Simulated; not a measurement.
What BLYP and CCSD(T) cost for C6H18AlN3

C6H18AlN3 (SMILES C[N](C)[Al]([N](C)C)[N](C)C) has 28 atoms, and is taken here as neutral and with spin multiplicity 1. A run at the CCSD(T)/def2-TZVPP level (573 basis functions) took 4.7 min, on one NVIDIA H100 GPU and 4 threads of an AMD EPYC 7R13 (Zen 3). Every run below took under five minutes.

Neighbour distances: Al–N 1.78 Å, C–N 1.44 Å, C–H 1.09 to 1.10 Å. Single points, computed with an electronic-structure code. Hardware for each run: one NVIDIA H100 GPU and 4 threads of an AMD EPYC 7R13 (Zen 3).

Method      Basis                        Energy (hartree)  Correlation energy (hartree)  HOMO–LUMO gap (eV)  Wall time  Notes
BLYP-D4     def2-TZVPP (573 functions)   −646.23706        –                             4.13                13 s
revPBE-D4   def2-TZVPP (573 functions)   −646.26868        –                             4.25                16 s
B97M-V      def2-TZVPP (573 functions)   −646.30827        –                             4.58                15 s
r²SCAN-D4   def2-TZVPP (573 functions)   −646.12275        –                             4.77                15 s       also forces
HSE06-D4    def2-TZVPP (573 functions)   −645.77219        –                             5.47                18 s
PBE0-D4     def2-TZVPP (573 functions)   −645.80351        –                             6.24                15 s
r²SCAN0-D4  def2-TZVPP (573 functions)   −646.08007        –                             6.63                19 s
B2PLYP      def2-TZVPP (573 functions)   −645.90840        –                             –                   19 s       14 frozen orbitals
MP2         def2-QZVPP (1123 functions)  −645.08642        −1.88721                      –                   34 s       14 frozen orbitals
RPA@PBE     def2-TZVPP (573 functions)   −646.00150        −2.93497                      –                   15 s       14 frozen orbitals
CCSD(T)     def2-TZVPP (573 functions)   −645.10835        −1.93613                      –                   4.7 min    14 frozen orbitals

No ratio to BLYP-D4/def2-TZVPP is drawn for the higher levels, because of different settings or a GPU on a shared host.

The CCSD(T)/def2-TZVPP run was launched with:
    dft run in.yaml --threads 4 --pin off --events-out ev --progress --plain --max-ram 66560MiB --backend cuda --devices 0, --max-vram 37GiB

Each time is the wall time of a single run on a shared host, where other jobs can slow it. Other jobs may have used the GPU too. The program was a development build of December 2026, and later builds may differ in speed. Unless noted, its times include a search for a lower state from other starts. Results belong to these settings; their convergence is not shown here.
